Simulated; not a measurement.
# How long does CCSDT(Q) take for HfF?

HfF has 2 atoms, and is taken here as neutral and with spin multiplicity 6, which need not be its ground state. A run at the CCSDT(Q)/def2-SVP level (46 basis functions) took 2.1 min, on 1 thread of an Arm Neoverse V1.

Neighbour distances: Hf–F 1.89 Å. Single points, computed with an electronic-structure code. Settings: def2-SVP (46 functions); core potential. Each run used 1 thread of an Arm Neoverse V1.

| Method | Energy (hartree) | Correlation energy (hartree) | Wall time | Notes |
| --- | --- | --- | --- | --- |
| LDA | −146.59761 | – | 11 s | unrestricted |
| PBE | −147.30143 | – | 22 s | unrestricted |
| r²SCAN | −147.36440 | – | 73 s | unrestricted |
| HF | −146.51561 | – | 4.1 s | unrestricted |
| B3LYP | −147.38852 | – | 31 s | unrestricted |
| PBE0 | −147.27517 | – | 16 s | unrestricted |
| ωB97M-V | −147.26048 | – | 70 s | unrestricted |
| B2PLYP | −147.11908 | – | 18 s | 5 frozen orbitals; unrestricted |
| MP2 | −146.79741 | −0.29375 | 0.33 s | no frozen orbitals; restricted open-shell; no search from other starts |
| RPA@PBE | −146.83193 | −0.33204 | 28 s | 5 frozen orbitals; unrestricted |
| CCSD(T) | −146.70625 | −0.19064 | 41 s | 5 frozen orbitals; unrestricted |
| CCSDT(Q) | −146.70800 | −0.19238 | 2.1 min | 5 frozen orbitals; unrestricted |

No ratio to PBE is drawn for the higher levels, because of different settings or searches for a lower state. CCSDT(Q) lies 1.75 millihartree below CCSD(T).

The CCSDT(Q) run was launched with `dft run in.yaml --threads 1 --pin off --events-out ev --progress --plain --max-ram 2393MiB`.

Times are wall-clock times, each measured once on a shared host, where other jobs can slow it. The program was a development build of December 2026, and later builds may differ in speed. Unless noted, its times include a search for a lower state from other starts. Results belong to these settings; their convergence is not shown here.
